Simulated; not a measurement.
# The cost of calculations on MgSi11O24

The system is a supercell of composition MgSi11O24 with a charge of −2 per cell. A run at the HSE06 level (36 atoms, 1×1×1 shifted k mesh) finished in 21 s, on one NVIDIA H100 GPU and 2 threads of an AMD EPYC 7R13 (Zen 3), building on an earlier run. Every run below took under a minute.

Cell: 36 atoms, edges of 7.453, 7.453 and 10.037 Å, angles of 70.3°, 70.3° and 71.3°, 13.35 Å³ per atom. Single points with forces, computed with an electronic-structure code. Settings: a 1×1×1 shifted k mesh; no spin polarisation. Hardware for each run: one NVIDIA H100 GPU and 2 threads of an AMD EPYC 7R13 (Zen 3).

| Method | Basis | Gap (eV) | Largest force (eV/Å) | Wall time | Notes |
| --- | --- | --- | --- | --- | --- |
| PBE | PAW, 550 eV | 4.92 | 0.020 | 17 s |  |
| r²SCAN | PAW, 500 eV | 5.52 | 0.451 | 21 s |  |
| HSE06 | PAW, 420 eV | 6.68 | 0.621 | 21 s | started from an earlier run; also populations and analysis of states |

No ratio to PBE is drawn for r²SCAN or HSE06, since the runs differ in settings.

Times are wall-clock times, each measured once on a shared host, where other jobs can slow it. Other jobs may have used the GPU too. The times of the program are those of a development build of December 2026. Gaps lie between the cell's highest filled and lowest empty level on the k mesh. The 1×1×1 mesh is coarse, and a denser one would cost more. Results belong to these settings; their convergence is not shown here.
